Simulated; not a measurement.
# The cost of calculations on BSi3NH10

BSi3NH10 has 15 atoms, and is taken here as neutral and with spin multiplicity 1. A run at the CCSD(T)/def2-SVP level (132 basis functions) finished in 6.6 s, on 2 threads of an Intel Xeon 6975P-C (Granite Rapids).

Neighbour distances include: Si–Si 2.75 Å, Si–N 1.72 to 1.80 Å, B–Si 2.03 Å, Si–H 1.48 to 1.60 Å. Single points, run with an electronic-structure code. Hardware for each run: 2 threads of an Intel Xeon 6975P-C (Granite Rapids).

| Method | Basis | Energy (hartree) | Correlation energy (hartree) | Wall time | Notes |
| --- | --- | --- | --- | --- | --- |
| MP2 | def2-TZVPP (328 functions) | −952.55535 | −0.71117 | 7.8 s | 17 frozen orbitals |
| CCSD(T) | def2-SVP (132 functions) | −952.10573 | −0.67067 | 6.6 s | 17 frozen orbitals |

No cost ratio is given, since the runs differ in settings.

The CCSD(T)/def2-SVP run was launched with `dft run input.yaml --threads 2 --pin off --max-ram 5220MiB --events-out events.jsonl --progress --plain --runs-dir runs`.

Times are wall-clock times, each measured once on a host shared with other jobs, which makes it rough. The program was a development build of December 2026, and later builds may differ in speed. Unless noted, its times include a search for a lower state from other starts. Results belong to these settings; their convergence is not shown here.
